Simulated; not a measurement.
# BGeNHCl2: results and run times by method

BGeNHCl2 (SMILES Cl[B]1[NH][Ge]1[Cl]) has 6 atoms, and is taken here as neutral and with spin multiplicity 2. A run at the CCSD(T)/def2-SVP level (101 basis functions) took 27 s, on 2 threads of an Intel Xeon Platinum 8259CL (Cascade Lake).

Neighbour distances include: Ge–Cl 2.23 Å, Ge–N 1.98 Å, B–Ge 2.24 Å, B–Cl 1.72 Å. Single points, computed with an electronic-structure code. Settings: unrestricted. Hardware for each run: 2 threads of an Intel Xeon Platinum 8259CL (Cascade Lake).
- MP2 (def2-TZVPP, 208 functions; 21 frozen orbitals): 9.6 s; energy −3075.10765 hartree, correlation energy −0.89078 hartree
- CCSD(T) (def2-SVP, 101 functions; 21 frozen orbitals): 27 s; energy −3074.30530 hartree, correlation energy −0.76317 hartree

No ratio is drawn from the two times, since the runs differ in settings.

Another geometry was used too. Neighbour distances include: Ge–Cl 2.18 Å, Ge–N 2.06 Å, B–Ge 2.30 Å, B–Cl 1.67 Å. Single point, computed with an electronic-structure code. Settings: def2-SVP (101 functions); unrestricted; no search from other starts. r²SCAN-D4 took 2.9 s on 2 threads of an Intel Xeon Platinum 8259CL (Cascade Lake). Result: energy −3076.96850 hartree.

The CCSD(T)/def2-SVP run was launched with `dft run input.yaml --threads 2 --pin off --max-ram 4350MiB --events-out events.jsonl --progress --plain --runs-dir runs`.

Each time is the wall time of a single run on a host shared with other jobs, which makes it rough. The times of the program are those of a development build of December 2026. Unless noted, its times include a search for a lower state from other starts. The results hold for the settings shown, and need not be converged.
